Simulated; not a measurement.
# What PBE and CCSD(T) cost for CuCl2

CuCl2 has 3 atoms, and is taken here with a charge of −1 and with spin multiplicity 5, which need not be its ground state. A run at the CCSD(T)/def2-TZVPPD level (169 basis functions) needed 38 s, on 4 threads of an Intel Xeon Platinum 8259CL (Cascade Lake), building on an earlier run. Every run below took under a minute.

Neighbour distances: Cu–Cl 2.28 Å. No bond of normal length joins CuCl and Cl, which come within 5.55 Å. Single points, run with an electronic-structure code. Settings: unrestricted; no search from other starts. Each one ran with 4 threads of an Intel Xeon Platinum 8259CL (Cascade Lake).

| Method | Basis | Energy (hartree) | Correlation energy (hartree) | Wall time | Notes |
| --- | --- | --- | --- | --- | --- |
| PBE-D4 | def2-TZVPD (140 functions) | −2560.20902 | – | 16 s | started from an earlier run |
| revPBE-D4 | def2-TZVPD (140 functions) | −2560.56809 | – | 11 s | started from an earlier run |
| r²SCAN-D4 | def2-TZVPD (140 functions) | −2560.75647 | – | 19 s | started from an earlier run |
| HF | 6-31G (53 functions) | −2557.49445 | – | 2.8 s |  |
| B3LYP-D4 | def2-TZVPD (140 functions) | −2560.90772 | – | 9.0 s | started from an earlier run |
| LC-ωPBE | def2-TZVPD (140 functions) | −2560.35285 | – | 8.0 s | started from an earlier run |
| PBE0-D4 | def2-TZVPD (140 functions) | −2560.27771 | – | 9.5 s | started from an earlier run |
| MP2 | def2-TZVPD (140 functions) | −2558.60022 | −0.65760 | 9.5 s | 19 frozen orbitals; started from an earlier run |
| RPA@PBE | def2-TZVPD (140 functions) | −2558.95493 | −1.23006 | 30 s | 19 frozen orbitals; started from an earlier run |
| CCSD(T) | def2-TZVPPD (169 functions) | −2558.72345 | −0.77809 | 38 s | 19 frozen orbitals; started from an earlier run |

No ratio to PBE-D4/def2-TZVPD is drawn for the higher levels, because of different settings or a start from an earlier run. The highest filled level lies above zero in at least one run, where the extra charge is then held only by the finite basis.

The CCSD(T)/def2-TZVPPD run was launched with `dft run in.yaml --threads 4 --pin off --events-out ev --progress --plain --max-ram 3916MiB`.

Each time is the wall time of a single run on a host shared with other jobs, which makes it rough. The program was a development build of December 2026, and later builds may differ in speed. The results hold for the settings shown, and need not be converged.
